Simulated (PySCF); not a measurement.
C6H13NSi: results and run times by method

C6H13NSi (SMILES C1C[SiH2]N(C2CC2)C1) has 21 atoms, and is taken here as neutral and with spin multiplicity 1. An NMR calculation at the PBE0/pcSseg-1 level (208 basis functions) finished in 27 s in PySCF, on 1 thread of an Arm Neoverse V2. Every run below took under a minute.

Neighbour distances include: Si–N 1.74 Å, Si–C 1.89 Å, C–N 1.42 to 1.45 Å, C–C 1.50 to 1.54 Å. NMR calculations, run with PySCF 2.14.0 (with in-house routines). Settings: pcSseg-1 (208 functions); density fitting. Each one ran with 1 thread of an Arm Neoverse V2.

Method  Mean C shielding (ppm)  Mean H shielding (ppm)  HOMO–LUMO gap (eV)  Wall time  Notes
B97-2   160.7                   29.54                   6.90                27 s
PBE0    161.6                   29.39                   7.11                27 s       continuum solvent, cyclohexane

No ratio is drawn from the two times, since the runs differ in settings.

Each time is the wall time of a single run on a host shared with other jobs, which makes it rough. The results hold for the settings shown, and need not be converged.
